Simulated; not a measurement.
# CH3Al: results and run times by method

CH3Al has 5 atoms, and is taken here as neutral and with spin multiplicity 5, which need not be its ground state. A run at the CCSDT(Q)/cc-pVDZ level (47 basis functions) needed 24 s, on 1 thread of an Arm Neoverse V1. Every run below took under a minute.

Neighbour distances: Al–C 2.00 Å, C–H 1.09 Å. Single points, run with an electronic-structure code. Settings: cc-pVDZ (47 functions). Each run used 1 thread of an Arm Neoverse V1.

| Method | Energy (hartree) | Correlation energy (hartree) | Dipole (D) | Wall time | Notes |
| --- | --- | --- | --- | --- | --- |
| LDA | −280.56918 | – | – | 0.57 s | unrestricted |
| PBE | −281.83514 | – | – | 1.2 s | unrestricted |
| B97M-V | −281.96602 | – | – | 6.5 s | unrestricted |
| r²SCAN | −281.99494 | – | 4.29 | 3.2 s | unrestricted; also forces |
| HF | −281.30331 | – | – | 0.36 s | unrestricted |
| B3LYP | −282.04859 | – | – | 1.6 s | unrestricted |
| PBE0 | −281.87472 | – | 4.30 | 2.0 s | unrestricted; also forces |
| ωB97M-V | −281.96646 | – | 4.30 | 8.5 s | unrestricted; also forces |
| B2PLYP | −281.85946 | – | – | 1.9 s | 6 frozen orbitals; unrestricted |
| RPA@PBE | −281.58743 | −0.29640 | – | 1.4 s | 6 frozen orbitals; unrestricted |
| SC-NEVPT2(4,6) | −281.44649 | – | – | 1.2 s | frozen core; restricted open-shell |
| CCSD(T) | −281.47750 | −0.17419 | – | 2.3 s | 6 frozen orbitals; unrestricted |
| CCSDT(Q) | −281.47822 | −0.17491 | – | 24 s | 6 frozen orbitals; unrestricted |

No ratio to PBE is drawn for the higher levels, because of different settings or searches for a lower state. CCSDT(Q) lies 0.72 millihartree below CCSD(T).

The CCSDT(Q) run was launched with `dft run in.yaml --threads 1 --pin off --events-out ev --progress --plain --max-ram 2393MiB`.

Each time is the wall time of a single run on a host shared with other jobs, which makes it rough. The program was a development build of December 2026, and later builds may differ in speed. Unless noted, its times include a search for a lower state from other starts. The results hold for the settings shown, and need not be converged.
